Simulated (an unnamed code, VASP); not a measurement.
# YRhN2: PBEsol and r²SCAN

The system is a crystal of composition YRhN2. A relaxation of cell and atoms at the r²SCAN+rVV10 level (8 atoms, 8×8×8 k mesh) took 73 s in the unnamed code, on 4 threads of an Arm Neoverse V2.

Starting cell: 8 atoms, space group I-42d, edges of 6.231 Å, angles of 136.5°, 136.5° and 63.3°, 14.16 Å³ per atom. Relaxation of cell and atoms, run with the unnamed code. Settings: plane waves to 500 eV with PAW; an 8×8×8 k mesh; no spin polarisation. r²SCAN+rVV10 took 73 s on 4 threads of an Arm Neoverse V2. Result: relaxed volume 14.37 Å³/atom, no gap.

The cell is the same as at the start above. Single point with forces and stress, computed with VASP 6.6.1. Settings: plane waves to 600 eV with PAW (N, Rh_pv, Y_sv); a 6×6×6 k mesh; no spin polarisation; PBEsol. Result: no gap, pressure −0.2 GPa.

The r²SCAN+rVV10 run was launched with `dft run input.yaml --threads 4 --pin off --max-ram 4608MiB --backend cpu --events-out ev --progress --plain --runs-dir out`.

Each time is the wall time of a single run on a host shared with other jobs, which makes it rough. The unnamed code was a development build of December 2026, and later builds may differ in speed. Results belong to these settings; their convergence is not shown here.
